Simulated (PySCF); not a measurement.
# The cost of calculations on C5H10FN

C5H10FN (SMILES CC(F)=C(C)CN) has 17 atoms, and is taken here as neutral and with spin multiplicity 1. A TDDFT calculation at the PBE0/def2-SVPD level (223 basis functions) needed 35 s in PySCF, on 1 thread of an Arm Neoverse V1.

Neighbour distances include: C–F 1.37 Å, C–N 1.46 Å, C–C 1.33 to 1.51 Å, N–H 1.01 to 1.02 Å. TDDFT calculations with polarisability, computed with PySCF 2.14.0 (with in-house routines). Settings: density fitting. Each one ran with 1 thread of an Arm Neoverse V1.
- OPBE (STO-3G, 45 functions; 1 singlet): 6.6 s; lowest singlet excitation 4.95 eV, HOMO–LUMO gap 4.90 eV
- PBE0 (def2-SVPD, 223 functions; 6 singlets and 2 triplets): 35 s; lowest singlet excitation 6.07 eV, HOMO–LUMO gap 7.12 eV

No ratio is drawn from the two times, since the runs differ in settings.

Times are wall-clock times, each measured once on a host shared with other jobs, which makes it rough. Results belong to these settings; their convergence is not shown here.
